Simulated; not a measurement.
# Timings for Na2PbSe: PBE and r²SCAN

The system is a periodic cell of composition Na2PbSe. A run at the r²SCAN level (4 atoms, 10×10×6 k mesh) needed 3.8 min, on 1 thread of an Arm Neoverse N1. Every run below took under ten minutes.

Cell: 4 atoms, edges of 4.611, 4.609 and 6.402 Å, angles of 90°, 89.9° and 60.1°, 29.47 Å³ per atom. Single points with forces and stress, computed with an electronic-structure code. Settings: a 10×10×6 k mesh; no spin polarisation. Each one ran with 1 thread of an Arm Neoverse N1.

| Method | Basis | Gap (eV) | Pressure (GPa) | Largest force (eV/Å) | Wall time | Notes |
| --- | --- | --- | --- | --- | --- | --- |
| PBE | PAW, 420 eV | none | 0.0 | 0.001 | 5.9 min | also bands on a path, DOS, Bader charges, populations and fields on a grid |
| r²SCAN | PAW, 500 eV | none | −0.8 | 0.011 | 3.8 min |  |

No cost ratio is given, since the runs differ in settings.

The r²SCAN run was launched with `dft run input.yaml --threads 1 --pin off --max-ram 2560MiB --backend cpu --events-out ev --progress --plain --runs-dir out`.

Each time is the wall time of a single run on a host shared with other jobs, which makes it rough. The times of the program are those of a development build of December 2026. Results belong to these settings; their convergence is not shown here.
